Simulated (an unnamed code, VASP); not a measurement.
# Rb2PdP2 at 2 levels of theory: results, times and hardware

The system is a crystal of composition Rb2PdP2. A relaxation of cell and atoms at the r²SCAN+rVV10 level (10 atoms, 4×4×4 k mesh) finished in 2.8 min in the unnamed code, on 2 threads of an AMD EPYC 7R13 (Zen 3).

Starting cell: 10 atoms, space group Cmcm, edges of 7.913, 7.913 and 5.972 Å, angles of 90°, 90° and 131.5°, 28.02 Å³ per atom. Relaxation of cell and atoms, run with the unnamed code. Settings: plane waves to 500 eV with PAW; a 4×4×4 k mesh; no spin polarisation. r²SCAN+rVV10 took 2.8 min on 2 threads of an AMD EPYC 7R13 (Zen 3). Result: relaxed volume 28.14 Å³/atom, gap 1.18 eV.

The cell is the same as at the start above. Single point with forces and stress, computed with VASP 6.6.1. Settings: plane waves to 500 eV with PAW (P, Pd, Rb_sv); a 4×4×4 k mesh; no spin polarisation; PBEsol, with 1 MPI rank on an AMD EPYC (Zen 5). Result: gap 0.99 eV, pressure 0.0 GPa, largest force 0.023 eV/Å.

The r²SCAN+rVV10 run was launched with `dft run input.yaml --threads 2 --pin off --max-ram 29491MiB --backend cpu --events-out ev --progress --plain --runs-dir out`.

Times are wall-clock times, each measured once on a shared host, where other jobs can slow it. The unnamed code was a development build of December 2026, and later builds may differ in speed. Gaps are read on the k mesh, which can miss the band edges. The results hold for the settings shown, and need not be converged.
